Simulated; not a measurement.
What PBE and CCSD(T) cost for C2H13FHfN4

C2H13FHfN4 has 21 atoms, and is taken here as neutral and with spin multiplicity 1. A run at the CCSD(T)/def2-TZVPP level needed 31 s, on one NVIDIA H100 GPU and 4 threads of an AMD EPYC 7R13 (Zen 3).

Neighbour distances include: Hf–F 1.97 Å, Hf–N 2.05 to 2.51 Å, C–N 1.46 Å, N–H 1.02 Å. Single points, computed with an electronic-structure code. Settings: def2-TZVPP; core potential. Each run used one NVIDIA H100 GPU and 4 threads of an AMD EPYC 7R13 (Zen 3).

Method     Energy (hartree)  Dipole (D)  Wall time  Notes
PBE-D4     −450.86482        3.11        4.4 s      also forces
r²SCAN-D4  −451.12588        3.23        6.1 s      also forces
B3LYP-D4   −451.36971        3.28        3.4 s      also forces
PBE0-D4    −450.85583        3.29        4.3 s      also forces
ωB97M-V    −451.06840        3.33        5.8 s      also forces
PBE-QIDH   −450.71711        –           6.1 s
MP2        −450.23920        –           4.7 s
CCSD(T)    −450.35899        –           31 s

No ratio to PBE-D4 is drawn for the higher levels, because of different settings or a GPU on a shared host.

Each time is the wall time of a single run on a shared host, where other jobs can slow it. Other jobs may have used the GPU too. The program was a development build of December 2026, and later builds may differ in speed. Unless noted, its times include a search for a lower state from other starts. The results hold for the settings shown, and need not be converged.
